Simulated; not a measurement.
# Timings for C4ClCoO4: PBE, PBE0 and more

C4ClCoO4 has 10 atoms, and is taken here with a charge of −1 and with spin multiplicity 2. A run at the PBE0-D4/def2-SVP level (161 basis functions) finished in 7.5 s, on 4 threads of an Arm Neoverse V1.

Neighbour distances: Co–Cl 2.28 Å, Co–C 1.75 to 1.81 Å, C–O 1.14 to 1.15 Å. Single points, computed with an electronic-structure code. Settings: def2-SVP (161 functions); unrestricted; no search from other starts. Each run used 4 threads of an Arm Neoverse V1.

| Method | Energy (hartree) | Wall time | Notes |
| --- | --- | --- | --- |
| PBE-D4 | −2294.92145 | 4.1 s | started from an earlier run |
| r²SCAN-D4 | −2295.53422 | 11 s | started from an earlier run |
| PBE0-D4 | −2294.87704 | 7.5 s |  |

No ratio to PBE-D4 is drawn for r²SCAN-D4 or PBE0-D4, because of different settings or a start from an earlier run. The highest filled level lies above zero in at least one run, where the extra charge is then held only by the finite basis.

The PBE0-D4 run was launched with `dft run in.yaml --threads 4 --pin off --events-out ev --progress --plain --max-ram 4787MiB`.

Each time is the wall time of a single run on a shared host, where other jobs can slow it. The times of the program are those of a development build of December 2026. The results hold for the settings shown, and need not be converged.
